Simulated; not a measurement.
Timings for SrBeI4: PBEsol and r²SCAN

The system is a crystal of composition SrBeI4. A relaxation of cell and atoms at the r²SCAN+rVV10 level (6 atoms, 4×4×4 k mesh) took 2.9 min, on 2 threads of an Arm Neoverse V1. Every run below took under ten minutes.

Starting cell: 6 atoms, space group I4, edges of 6.679 Å, angles of 112.1°, 112.1° and 104.3°, 38.00 Å³ per atom. Relaxation of cell and atoms, computed with an electronic-structure code. Settings: plane waves to 500 eV with PAW; a 4×4×4 k mesh; no spin polarisation. r²SCAN+rVV10 took 2.9 min on 2 threads of an Arm Neoverse V1. Result: relaxed volume 38.50 Å³/atom, gap 2.20 eV.

Starting cell: 6 atoms, space group P1, edges of 6.653, 6.812 and 6.648 Å, angles of 112.1°, 112.1° and 104.5°, 38.36 Å³ per atom. Relaxation of cell and atoms, computed with an electronic-structure code. Further output: fields on a grid. Settings: plane waves to 420 eV with PAW; a 4×4×4 k mesh; no spin polarisation. PBEsol took 6.7 min on 2 threads of an Arm Neoverse V1. Result: relaxed volume 36.52 Å³/atom, gap 3.17 eV.

The r²SCAN+rVV10 run was launched with:
    dft run input.yaml --threads 2 --pin off --max-ram 2211MiB --backend cpu --events-out ev --progress --plain --runs-dir out

Each time is the wall time of a single run on a shared host, where other jobs can slow it. The program was a development build of December 2026, and later builds may differ in speed. Gaps are read on the k mesh, which can miss the band edges. The results hold for the settings shown, and need not be converged.
